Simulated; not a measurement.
# ScCu2Zn at 2 levels of theory: results, times and hardware

The system is a crystal of composition ScCu2Zn. A relaxation of cell and atoms at the r²SCAN level (4 atoms, 14×14×14 k mesh) needed 1.9 min, on 1 thread of an Arm Neoverse V1. Every run below took under five minutes.

Starting cell: 4 atoms, space group Fm-3m, edges of 4.379 Å, angles of 60°, 14.84 Å³ per atom. Relaxations of cell and atoms, computed with an electronic-structure code. Settings: a 14×14×14 k mesh; no spin polarisation.

| Method | Basis | Relaxed volume (Å³/atom) | Gap (eV) | Wall time | Hardware |
| --- | --- | --- | --- | --- | --- |
| PBE | PAW, 420 eV | 14.89 | none | 30 s | 1 thread, Arm Neoverse V2 |
| r²SCAN | PAW, 500 eV | 14.39 | none | 1.9 min | 1 thread, Arm Neoverse V1 |

No cost ratio is given, since the runs differ in hardware and settings.

The r²SCAN run was launched with `dft run input.yaml --threads 1 --pin off --max-ram 2560MiB --backend cpu --events-out ev --progress --plain --runs-dir out`.

Times are wall-clock times, each measured once on a shared host, where other jobs can slow it. The program was a development build of December 2026, and later builds may differ in speed. The results hold for the settings shown, and need not be converged.
